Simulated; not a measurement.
# Timings for Ca3H4O5: PBE, PBE0 and more

Ca3H4O5 has 12 atoms, and is taken here with a charge of −1 and with spin multiplicity 2. A run at the PBE0-D4/def2-SVP level (162 basis functions) finished in 11 s, on 4 threads of an Arm Neoverse V2. Every run below took under a minute.

Neighbour distances: Ca–Ca 3.17 to 3.29 Å, Ca–O 2.05 to 2.35 Å, O–H 0.96 Å. Single points, run with an electronic-structure code. Settings: def2-SVP (162 functions); unrestricted; no search from other starts. Each run used 4 threads of an Arm Neoverse V2.
- BLYP-D4 (started from an earlier run): 6.5 s; energy −2411.19517 hartree
- PBE-D4 (started from an earlier run): 6.0 s; energy −2410.16734 hartree
- PBE0-D4: 11 s; energy −2410.28386 hartree

No ratio to PBE-D4 is drawn for PBE0-D4, since the runs differ in settings. The highest filled level lies above zero in at least one run, where the extra charge is then held only by the finite basis.

The PBE0-D4 run was launched with `dft run in.yaml --threads 4 --pin off --events-out ev --progress --plain --max-ram 4787MiB`.

Each time is the wall time of a single run on a host shared with other jobs, which makes it rough. The program was a development build of December 2026, and later builds may differ in speed. Results belong to these settings; their convergence is not shown here.
